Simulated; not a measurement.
# How long does CCSD(T) take for Li3Al?

Li3Al has 4 atoms, and is taken here with a charge of +1 and with spin multiplicity 2. A run at the CCSD(T)/def2-TZVPP level (99 basis functions) took 6.5 s, on 4 threads of an Arm Neoverse N1, building on an earlier run. Every run below took under ten seconds.

Neighbour distances: Li–Al 2.71 to 2.88 Å, Li–Li 3.10 Å. Single points, run with an electronic-structure code. Settings: unrestricted. Each run used 4 threads of an Arm Neoverse N1.
- PBE-D4 (def2-TZVP, 79 functions; no search from other starts; started from an earlier run): 1.7 s; energy −264.56263 hartree
- r²SCAN-D4 (def2-TZVP, 79 functions; no search from other starts; started from an earlier run): 6.5 s; energy −264.72024 hartree
- PBE0-D4 (def2-TZVP, 79 functions): 3.7 s; energy −264.59631 hartree
- CCSD(T) (def2-TZVPP, 99 functions; 5 frozen orbitals; no search from other starts; started from an earlier run): 6.5 s; energy −264.27743 hartree, correlation energy −0.19862 hartree

No ratio to PBE-D4/def2-TZVP is drawn for r²SCAN-D4/def2-TZVP, PBE0-D4/def2-TZVP or CCSD(T)/def2-TZVPP, because of different settings or a start from an earlier run. ⟨S²⟩ of the unrestricted determinant reaches 1.26, against 0.75 for a pure spin state. The T1 diagnostic reaches 0.084, so coupled cluster is less dependable here than usual.

The CCSD(T)/def2-TZVPP run was launched with `dft run in.yaml --threads 4 --pin off --events-out ev --progress --plain --max-ram 3916MiB`.

Each time is the wall time of a single run on a shared host, where other jobs can slow it. The program was a development build of December 2026, and later builds may differ in speed. Unless noted, its times include a search for a lower state from other starts. The results hold for the settings shown, and need not be converged.
